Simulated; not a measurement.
# What PBE and CCSD(T) cost for MgH2Se

MgH2Se has 4 atoms, and is taken here as neutral and with spin multiplicity 1. A run at the CCSD(T)/def2-TZVPP level (108 basis functions) finished in 12 s, on 2 threads of an Intel Xeon Platinum 8259CL (Cascade Lake). Every run below took under a minute.

Neighbour distances: Mg–Se 2.25 Å, H–H 0.75 Å. No bond of normal length joins MgSe and H2, which come within 2.44 Å. Single points, run with an electronic-structure code. Settings: def2-TZVPP (108 functions). Each run used 2 threads of an Intel Xeon Platinum 8259CL (Cascade Lake).

| Method | Energy (hartree) | Correlation energy (hartree) | HOMO–LUMO gap (eV) | Wall time | Notes |
| --- | --- | --- | --- | --- | --- |
| PBE-D4 | −2602.31697 | – | – | 1.8 s |  |
| r²SCAN-D4 | −2602.76258 | – | – | 2.7 s |  |
| B3LYP-D4 | −2602.86866 | – | – | 2.0 s |  |
| PBE0-D4 | −2602.40888 | – | 2.60 | 1.8 s |  |
| ωB97M-V | −2602.64218 | – | – | 6.5 s |  |
| CCSD(T) | −2601.10324 | −0.52464 | – | 12 s | 10 frozen orbitals |

At the same numerical settings on the same kind of machine, r²SCAN-D4 took about 1.5 times as long as PBE-D4, ωB97M-V about 3.7 times and CCSD(T) about 6.5 times.

The CCSD(T) run was launched with `dft run in.yaml --threads 2 --pin off --events-out ev --progress --plain --max-ram 4352MiB`.

Each time is the wall time of a single run on a shared host, where other jobs can slow it. The times of the program are those of a development build of December 2026. Unless noted, its times include a search for a lower state from other starts. Results belong to these settings; their convergence is not shown here.
